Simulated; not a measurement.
# The cost of calculations on CHClGa

CHClGa has 4 atoms, and is taken here as neutral and with spin multiplicity 4, which need not be its ground state. A run at the CCSDT(Q)/cc-pVTZ level (121 basis functions) needed 2.1 min, on one NVIDIA H100 GPU and 2 threads of an AMD EPYC 7R13 (Zen 3).

Neighbour distances: Ga–C 2.03 Å, C–Cl 1.73 Å, C–H 1.09 Å. Single points, run with an electronic-structure code. Settings: cc-pVTZ (121 functions); unrestricted.

| Method | Energy (hartree) | Correlation energy (hartree) | Wall time | Hardware | Notes |
| --- | --- | --- | --- | --- | --- |
| PBE | −2423.14268 | – | 6.5 s | 1 × NVIDIA H100 + 2 threads, AMD EPYC 7R13 (Zen 3) |  |
| B97M-V | −2423.17485 | – | 12 s | 1 × NVIDIA H100 + 2 threads, AMD EPYC 7R13 (Zen 3) |  |
| r²SCAN | −2423.61006 | – | 9.0 s | 1 × NVIDIA H100 + 2 threads, AMD EPYC 7R13 (Zen 3) |  |
| HF | −2421.15137 | – | 12 s | 1 thread, AMD EPYC 7R13 (Zen 3) |  |
| B3LYP | −2423.73461 | – | 9.0 s | 1 × NVIDIA H100 + 2 threads, AMD EPYC 7R13 (Zen 3) |  |
| PBE0 | −2423.22125 | – | 7.0 s | 1 × NVIDIA H100 + 2 threads, AMD EPYC 7R13 (Zen 3) |  |
| ωB97M-V | −2423.52218 | – | 8.0 s | 1 × NVIDIA H100 + 2 threads, AMD EPYC 7R13 (Zen 3) |  |
| B2PLYP | −2423.09035 | – | 6.0 s | 1 × NVIDIA H100 + 2 threads, AMD EPYC 7R13 (Zen 3) | 20 frozen orbitals |
| RPA@PBE | −2421.74661 | −0.65063 | 12 s | 1 × NVIDIA H100 + 2 threads, AMD EPYC 7R13 (Zen 3) | 20 frozen orbitals |
| CCSD(T) | −2421.56144 | −0.41004 | 20 s | 1 × NVIDIA H100 + 2 threads, AMD EPYC 7R13 (Zen 3) | 20 frozen orbitals |
| CCSDT(Q) | −2421.56398 | −0.41258 | 2.1 min | 1 × NVIDIA H100 + 2 threads, AMD EPYC 7R13 (Zen 3) | 20 frozen orbitals |

No ratio to PBE is drawn for the higher levels, because of searches for a lower state. CCSDT(Q) lies 2.54 millihartree below CCSD(T).

The CCSDT(Q) run was launched with `dft run in.yaml --threads 2 --pin off --events-out ev --progress --plain --max-ram 24576MiB --backend cuda --devices 0, --max-vram 18GiB`.

Each time is the wall time of a single run on a host shared with other jobs, which makes it rough. Other jobs may have used the GPU too. The times of the program are those of a development build of December 2026. Unless noted, its times include a search for a lower state from other starts. The results hold for the settings shown, and need not be converged.
